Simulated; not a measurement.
# The cost of calculations on InGaGeH3Cl

InGaGeH3Cl has 7 atoms, and is taken here as neutral and with spin multiplicity 1. A run at the CCSD(T)/def2-SVP level (123 basis functions) took 30 s, on 2 threads of an Intel Xeon Platinum 8488C (Sapphire Rapids). Every run below took under a minute.

Neighbour distances include: In–Ge 2.96 Å, In–Cl 2.99 Å, Ga–Ge 2.43 Å, Ga–Cl 2.33 Å. Single points, computed with an electronic-structure code. Settings: core potential. Each one ran with 2 threads of an Intel Xeon Platinum 8488C (Sapphire Rapids).
- PBE0 (def2-TZVPD, 237 functions; also forces): 18 s; energy −4653.43096 hartree, HOMO–LUMO gap 3.64 eV, dipole 1.93 D
- MP2 (def2-TZVPP, 230 functions; 27 frozen orbitals): 13 s; energy −4650.11166 hartree, correlation energy −0.94402 hartree
- CCSD(T) (def2-SVP, 123 functions; 27 frozen orbitals): 30 s; energy −4649.18653 hartree, correlation energy −0.69091 hartree

No ratio to PBE0/def2-TZVPD is drawn for MP2/def2-TZVPP or CCSD(T)/def2-SVP, since the runs differ in settings.

Another geometry was used too. Neighbour distances include: In–Ge 3.21 Å, In–Cl 2.59 Å, Ga–Ge 2.49 Å, Ga–Cl 2.38 Å. Single point, run with an electronic-structure code. Settings: def2-SVP (123 functions); no search from other starts; core potential. r²SCAN-D4 took 2.8 s on 2 threads of an Intel Xeon Platinum 8488C (Sapphire Rapids). Result: energy −4653.43876 hartree, HOMO–LUMO gap 2.97 eV.

The CCSD(T)/def2-SVP run was launched with `dft run input.yaml --threads 2 --pin off --max-ram 4350MiB --events-out events.jsonl --progress --plain --runs-dir runs`.

Times are wall-clock times, each measured once on a host shared with other jobs, which makes it rough. The times of the program are those of a development build of December 2026. Unless noted, its times include a search for a lower state from other starts. The results hold for the settings shown, and need not be converged.
